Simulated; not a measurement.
# The cost of calculations on CaF2

CaF2 has 3 atoms, and is taken here with a charge of +1 and with spin multiplicity 2. A run at the CCSD(T)/def2-TZVPP level (98 basis functions) finished in 7.5 s, on 4 threads of an Arm Neoverse V2, building on an earlier run. Every run below took under ten seconds.

Neighbour distances: Ca–F 1.99 Å. Single points, run with an electronic-structure code. Settings: unrestricted. Hardware for each run: 4 threads of an Arm Neoverse V2.
- PBE-D4 (def2-TZVP, 98 functions; no search from other starts; started from an earlier run): 0.95 s; energy −876.70687 hartree
- r²SCAN-D4 (def2-TZVP, 98 functions; no search from other starts; started from an earlier run): 3.5 s; energy −876.99326 hartree
- PBE0-D4 (def2-TZVP, 98 functions): 2.5 s; energy −876.72591 hartree
- CCSD(T) (def2-TZVPP, 98 functions; 7 frozen orbitals; no search from other starts; started from an earlier run): 7.5 s; energy −876.16940 hartree, correlation energy −0.68994 hartree

No ratio to PBE-D4/def2-TZVP is drawn for r²SCAN-D4/def2-TZVP, PBE0-D4/def2-TZVP or CCSD(T)/def2-TZVPP, because of different settings or a start from an earlier run. The T1 diagnostic reaches 0.097, so coupled cluster is less dependable here than usual.

The CCSD(T)/def2-TZVPP run was launched with `dft run in.yaml --threads 4 --pin off --events-out ev --progress --plain --max-ram 3916MiB`.

Times are wall-clock times, each measured once on a shared host, where other jobs can slow it. The program was a development build of December 2026, and later builds may differ in speed. Unless noted, its times include a search for a lower state from other starts. Results belong to these settings; their convergence is not shown here.
